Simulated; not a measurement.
# GeSiH6O3: results and run times by method

GeSiH6O3 (SMILES [OH][Ge]([OH])([OH])[SiH3]) has 11 atoms, and is taken here as neutral and with spin multiplicity 1. A run at the CCSD(T)/def2-TZVPP level (267 basis functions) needed 6.5 s, on one NVIDIA H100 GPU and 2 threads of an AMD EPYC 7R13 (Zen 3). Every run below took under a minute.

Neighbour distances: Ge–Si 2.38 Å, Ge–O 1.78 Å, Si–H 1.48 Å, O–H 0.96 Å. Single points, computed with an electronic-structure code.

| Method | Basis | Energy (hartree) | Correlation energy (hartree) | HOMO–LUMO gap (eV) | Dipole (D) | Wall time | Hardware | Notes |
| --- | --- | --- | --- | --- | --- | --- | --- | --- |
| PBE-D4 | def2-TZVPP (267 functions) | −2595.28066 | – | 5.83 | 0.56 | 3.9 s | 2 threads, AMD EPYC 7R13 (Zen 3) | also forces |
| r²SCAN-D4 | def2-TZVPP (267 functions) | −2595.83931 | – | 6.62 | 0.53 | 6.5 s | 2 threads, AMD EPYC 7R13 (Zen 3) | also forces |
| B3LYP-D4 | def2-TZVPP (267 functions) | −2596.06571 | – | 7.61 | 0.45 | 8.0 s | 2 threads, AMD EPYC 7R13 (Zen 3) | also forces |
| PBE0-D4 | def2-TZVPP (267 functions) | −2595.36165 | – | 8.18 | – | 5.5 s | 2 threads, AMD EPYC 7R13 (Zen 3) |  |
| ωB97M-V | def2-TZVPP (267 functions) | −2595.77073 | – | 11.99 | 0.44 | 17 s | 2 threads, AMD EPYC 7R13 (Zen 3) | also forces |
| B2PLYP | def2-TZVPP (267 functions) | −2595.34976 | – | – | – | 9.6 s | 2 threads, AMD EPYC 7R13 (Zen 3) | 17 frozen orbitals |
| MP2 | def2-QZVPP (510 functions) | −2594.09213 | −1.43758 | – | – | 5.0 s | 1 × NVIDIA H100 + 2 threads, AMD EPYC 7R13 (Zen 3) | 17 frozen orbitals |
| CCSD(T) | def2-TZVPP (267 functions) | −2593.76194 | −1.16956 | – | – | 6.5 s | 1 × NVIDIA H100 + 2 threads, AMD EPYC 7R13 (Zen 3) | 17 frozen orbitals |

With matching settings and hardware, r²SCAN-D4/def2-TZVPP took about 1.7 times as long as PBE-D4/def2-TZVPP, and ωB97M-V/def2-TZVPP about 4.4 times. No ratio to PBE-D4/def2-TZVPP is drawn for some of the others, since the runs differ in hardware or settings.

Neighbour distances at the start: Ge–Si 2.39 Å, Ge–O 1.80 to 1.81 Å, Si–H 1.50 Å, O–H 0.98 Å. Geometry optimisation, computed with an electronic-structure code. Settings: def2-TZVP (214 functions). PBE0-D4 took 43 s on one NVIDIA H100 GPU and 2 threads of an AMD EPYC 7R13 (Zen 3). Result: energy −2595.35662 hartree, dipole 0.55 D.

The CCSD(T)/def2-TZVPP run was launched with `dft run in.yaml --threads 2 --pin off --events-out ev --progress --plain --max-ram 22528MiB --backend cuda --devices 0, --max-vram 18GiB`.

Each time is the wall time of a single run on a host shared with other jobs, which makes it rough. Other jobs may have used the GPU too. The times of the program are those of a development build of December 2026. Unless noted, its times include a search for a lower state from other starts. Results belong to these settings; their convergence is not shown here.
